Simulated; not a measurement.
# C3H4ClFNa at 2 levels of theory: results, times and hardware

C3H4ClFNa has 10 atoms, and is taken here with a charge of +1 and with spin multiplicity 1. A run at the r²SCAN-D4/def2-SVP level (109 basis functions) finished in 2.8 s, on 2 threads of an Arm Neoverse V1.

Neighbour distances include: Na–Cl 2.52 Å, C–Cl 1.77 Å, Na–F 2.01 Å, C–F 1.38 Å. Single points, run with an electronic-structure code. Hardware for each run: 2 threads of an Arm Neoverse V1.

| Method | Basis | Energy (hartree) | Wall time | Notes |
| --- | --- | --- | --- | --- |
| r²SCAN-D4 | def2-SVP (109 functions) | −838.32253 | 2.8 s | no search from other starts |
| HF | STO-3G (42 functions) | −826.96565 | 0.20 s |  |

No cost ratio is given, since the runs differ in settings.

The r²SCAN-D4/def2-SVP run was launched with `dft run input.yaml --threads 2 --pin off --max-ram 4350MiB --events-out events.jsonl --progress --plain --runs-dir runs`.

Times are wall-clock times, each measured once on a host shared with other jobs, which makes it rough. The program was a development build of December 2026, and later builds may differ in speed. Unless noted, its times include a search for a lower state from other starts. The results hold for the settings shown, and need not be converged.
